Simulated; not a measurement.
# The cost of calculations on C2H3GaZn

C2H3GaZn has 7 atoms, and is taken here as neutral and with spin multiplicity 1. A run at the CCSD(T)/def2-SVP level (106 basis functions) finished in 29 s, on 2 threads of an Intel Xeon at 2.5 GHz (Skylake/Cascade Lake). Every run below took under a minute.

Neighbour distances: Zn–Ga 2.89 Å, Ga–C 2.05 Å, C–C 1.34 Å, C–H 1.10 Å. Single points, run with an electronic-structure code. Each one ran with 2 threads of an Intel Xeon at 2.5 GHz (Skylake/Cascade Lake).
- PBE0 (def2-TZVPD, 206 functions; also forces): 15 s; energy −3781.64605 hartree, HOMO–LUMO gap 3.66 eV, dipole 1.11 D
- MP2 (def2-TZVPP, 216 functions; 16 frozen orbitals): 17 s; energy −3779.87152 hartree, correlation energy −1.35592 hartree
- CCSD(T) (def2-SVP, 106 functions; 16 frozen orbitals): 29 s; energy −3778.78772 hartree, correlation energy −0.85237 hartree

No ratio to PBE0/def2-TZVPD is drawn for MP2/def2-TZVPP or CCSD(T)/def2-SVP, since the runs differ in settings.

Another geometry was used too. Neighbour distances: Zn–Ga 2.75 Å, Ga–C 2.13 Å, C–C 1.34 Å, C–H 1.09 to 1.10 Å. Single point, computed with an electronic-structure code. Settings: def2-SVP (106 functions); no search from other starts. r²SCAN-D4 took 3.6 s on 2 threads of an Intel Xeon at 2.5 GHz (Skylake/Cascade Lake). Result: energy −3781.56918 hartree.

The CCSD(T)/def2-SVP run was launched with `dft run input.yaml --threads 2 --pin off --max-ram 4350MiB --events-out events.jsonl --progress --plain --runs-dir runs`.

Times are wall-clock times, each measured once on a shared host, where other jobs can slow it. The program was a development build of December 2026, and later builds may differ in speed. Unless noted, its times include a search for a lower state from other starts. The results hold for the settings shown, and need not be converged.
